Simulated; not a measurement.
# The cost of calculations on CHAlNNa

CHAlNNa has 5 atoms, and is taken here as neutral and with spin multiplicity 1. A run at the r²SCAN-D4/def2-SVP level (66 basis functions) needed 4.2 s, on 1 thread of an Intel Xeon at 2.5 GHz (Skylake/Cascade Lake).

Neighbour distances include: Al–C 2.13 Å, Na–N 2.05 Å, Na–C 2.40 Å, C–N 1.19 Å. Single points, computed with an electronic-structure code. Each one ran with 1 thread of an Intel Xeon at 2.5 GHz (Skylake/Cascade Lake).

| Method | Basis | Energy (hartree) | Wall time | Notes |
| --- | --- | --- | --- | --- |
| r²SCAN-D4 | def2-SVP (66 functions) | −497.73528 | 4.2 s | no search from other starts |
| HF | STO-3G (29 functions) | −490.40468 | 0.43 s |  |

No cost ratio is given, since the runs differ in settings.

The r²SCAN-D4/def2-SVP run was launched with `dft run input.yaml --threads 1 --pin off --max-ram 2610MiB --events-out events.jsonl --progress --plain --runs-dir runs`.

Each time is the wall time of a single run on a shared host, where other jobs can slow it. The program was a development build of December 2026, and later builds may differ in speed. Unless noted, its times include a search for a lower state from other starts. The results hold for the settings shown, and need not be converged.
